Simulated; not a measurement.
# The cost of calculations on AlSnSiH3F2

AlSnSiH3F2 (SMILES [F][AlH-]([F])[Sn+]=[SiH2]) has 8 atoms, and is taken here as neutral and with spin multiplicity 1. A run at the r²SCAN-D4/def2-SVP level (105 basis functions) finished in 1.3 s, on 2 threads of an Intel Xeon 6975P-C (Granite Rapids).

Neighbour distances include: Sn–Si 2.47 Å, Al–Sn 2.80 Å, Al–F 1.66 to 1.69 Å, Si–H 1.47 to 1.48 Å. Single points, computed with an electronic-structure code. Hardware for each run: 2 threads of an Intel Xeon 6975P-C (Granite Rapids).

| Method | Basis | Energy (hartree) | HOMO–LUMO gap (eV) | Wall time | Notes |
| --- | --- | --- | --- | --- | --- |
| r²SCAN-D4 | def2-SVP (105 functions) | −947.42878 | 1.65 | 1.3 s | no search from other starts; core potential |
| HF | STO-3G (58 functions) | −6685.69485 | – | 0.54 s |  |

No ratio is drawn from the two times, since the runs differ in settings.

The r²SCAN-D4/def2-SVP run was launched with `dft run input.yaml --threads 2 --pin off --max-ram 4350MiB --events-out events.jsonl --progress --plain --runs-dir runs`.

Times are wall-clock times, each measured once on a host shared with other jobs, which makes it rough. The program was a development build of December 2026, and later builds may differ in speed. Unless noted, its times include a search for a lower state from other starts. Results belong to these settings; their convergence is not shown here.
